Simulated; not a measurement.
# Cd48NS47 at 2 levels of theory: results, times and hardware

The system is a supercell of composition Cd48NS47 with a charge of −1 per cell. A run at the HSE06 level (96 atoms, 1×1×1 shifted k mesh) finished in 2.5 min, on one NVIDIA GB300 GPU and 8 threads of an Arm Neoverse V2. Every run below took under five minutes.

Cell: 96 atoms, edges of 12.371, 14.284 and 13.421 Å, angles of 90°, 24.70 Å³ per atom. Single point with forces, populations and analysis of states, computed with an electronic-structure code. Settings: plane waves to 420 eV with PAW; a 1×1×1 shifted k mesh; no spin polarisation; symmetry off. HSE06 took 2.5 min on one NVIDIA GB300 GPU and 8 threads of an Arm Neoverse V2. Result: gap 2.88 eV, largest force 0.065 eV/Å.

Starting cell: 96 atoms, edges of 12.371, 14.284 and 13.421 Å, angles of 90°, 24.70 Å³ per atom. Its atoms' positions may differ from those above. Relaxation of the atoms, computed with an electronic-structure code. Further output: populations. Settings: plane waves to 420 eV with PAW; a 1×1×1 shifted k mesh; no spin polarisation; symmetry off. PBEsol took 14 s on one NVIDIA GB300 GPU and 8 threads of an Arm Neoverse V2. Result: gap 1.82 eV.

The HSE06 run was launched with `dft run in.yaml --threads 8 --pin off --max-ram 118750MiB --runs-dir r --events-out ev --progress --plain --backend cuda --devices 0,`.

Times are wall-clock times, each measured once on a shared host, where other jobs can slow it. Other jobs may have used the GPU too. The times of the program are those of a development build of December 2026. Gaps lie between the cell's highest filled and lowest empty level on the k mesh. The results hold for the settings shown, and need not be converged.
